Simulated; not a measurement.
# What HF and r²SCAN cost for C2H6Sn2

C2H6Sn2 has 10 atoms, and is taken here as neutral and with spin multiplicity 1. A run at the r²SCAN-D4/def2-SVP level (110 basis functions) finished in 2.2 s, on 2 threads of an Intel Xeon at 2.7 GHz.

Neighbour distances: Sn–C 2.23 to 2.26 Å, C–C 1.53 Å, Sn–H 1.80 to 1.82 Å, C–H 1.09 to 1.10 Å. Single points, computed with an electronic-structure code. Each one ran with 2 threads of an Intel Xeon at 2.7 GHz.

| Method | Basis | Energy (hartree) | Wall time | Notes |
| --- | --- | --- | --- | --- |
| r²SCAN-D4 | def2-SVP (110 functions) | −508.39794 | 2.2 s | no search from other starts; core potential |
| HF | STO-3G (70 functions) | −12004.78505 | 1.9 s |  |

No ratio is drawn from the two times, since the runs differ in settings.

The r²SCAN-D4/def2-SVP run was launched with `dft run input.yaml --threads 2 --pin off --max-ram 4350MiB --events-out events.jsonl --progress --plain --runs-dir runs`.

Times are wall-clock times, each measured once on a host shared with other jobs, which makes it rough. The program was a development build of December 2026, and later builds may differ in speed. Unless noted, its times include a search for a lower state from other starts. The results hold for the settings shown, and need not be converged.
